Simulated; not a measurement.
How long does CCSD(T) take for C2HGaS?

C2HGaS (SMILES C#[C][Ga+][S-]) has 5 atoms, and is taken here as neutral and with spin multiplicity 1. A run at the CCSD(T)/def2-TZVP level (153 basis functions) took 20 s, on 1 thread of an Intel Xeon Platinum 8259CL (Cascade Lake). Every run below took under a minute.

Neighbour distances: Ga–S 2.01 Å, Ga–C 1.87 Å, C–C 1.22 Å, C–H 1.08 Å. Single points, computed with an electronic-structure code. Each one ran with 1 thread of an Intel Xeon Platinum 8259CL (Cascade Lake).

Method   Basis                       Energy (hartree)  Correlation energy (hartree)  HOMO–LUMO gap (eV)  Dipole (D)  Wall time  Notes
PBE0     def2-TZVPD (183 functions)  −2399.37339       –                             5.32                4.59        18 s       also forces
CCSD(T)  def2-TZVP (153 functions)   −2397.83033       −0.72343                      –                   –           20 s       16 frozen orbitals

No ratio is drawn from the two times, since the runs differ in settings.

Another geometry was used too. Neighbour distances: Ga–S 2.08 Å, Ga–C 1.98 Å, C–C 1.21 Å, C–H 1.06 Å. Single point, run with an electronic-structure code. Settings: def2-SVP (83 functions); no search from other starts. r²SCAN-D4 took 2.8 s on 1 thread of an Intel Xeon Platinum 8259CL (Cascade Lake). Result: energy −2399.30454 hartree.

The CCSD(T)/def2-TZVP run was launched with:
    dft run input.yaml --threads 1 --pin off --max-ram 2610MiB --events-out events.jsonl --progress --plain --runs-dir runs

Times are wall-clock times, each measured once on a host shared with other jobs, which makes it rough. The program was a development build of December 2026, and later builds may differ in speed. Unless noted, its times include a search for a lower state from other starts. Results belong to these settings; their convergence is not shown here.
